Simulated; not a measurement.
# How long does CCSD(T) take for Rb2H2?

Rb2H2 has 4 atoms, and is taken here as neutral and with spin multiplicity 5, which need not be its ground state. A run at the CCSD(T)/def2-TZVPP level (108 basis functions) needed 6.0 s, on 4 threads of an Intel Xeon at 2.8 GHz, building on an earlier run.

No bond of normal length joins Rb, Rb, H and H, which come within 5.01 Å. Single points, run with an electronic-structure code. Settings: unrestricted; no search from other starts; core potential; started from an earlier run. Hardware for each run: 4 threads of an Intel Xeon at 2.8 GHz.

| Method | Basis | Energy (hartree) | Correlation energy (hartree) | Wall time | Notes |
| --- | --- | --- | --- | --- | --- |
| PBE-D4 | def2-TZVP (78 functions) | −49.17033 | – | 0.85 s |  |
| B97M-V | def2-TZVP (78 functions) | −49.20691 | – | 3.5 s |  |
| r²SCAN-D4 | def2-TZVP (78 functions) | −49.19456 | – | 1.5 s |  |
| HF | def2-TZVP (78 functions) | −48.60198 | – | 0.25 s |  |
| BHLYP-D4 | def2-TZVP (78 functions) | −49.08394 | – | 0.95 s |  |
| LC-ωPBE | def2-TZVP (78 functions) | −49.22286 | – | 1.4 s |  |
| ωB97X-V | def2-TZVP (78 functions) | −49.14219 | – | 3.9 s |  |
| MP2 | def2-TZVP (78 functions) | −48.74098 | −0.13899 | 0.25 s | no frozen orbitals |
| RPA@PBE | def2-TZVP (78 functions) | −48.86911 | −0.27296 | 1.1 s | no frozen orbitals |
| CCSD(T) | def2-TZVPP (108 functions) | −48.81936 | −0.21734 | 6.0 s | no frozen orbitals |

No ratio to PBE-D4/def2-TZVP is drawn for the higher levels, because of different settings or a start from an earlier run.

The CCSD(T)/def2-TZVPP run was launched with `dft run in.yaml --threads 4 --pin off --events-out ev --progress --plain --max-ram 3916MiB`.

Times are wall-clock times, each measured once on a host shared with other jobs, which makes it rough. The program was a development build of December 2026, and later builds may differ in speed. The results hold for the settings shown, and need not be converged.
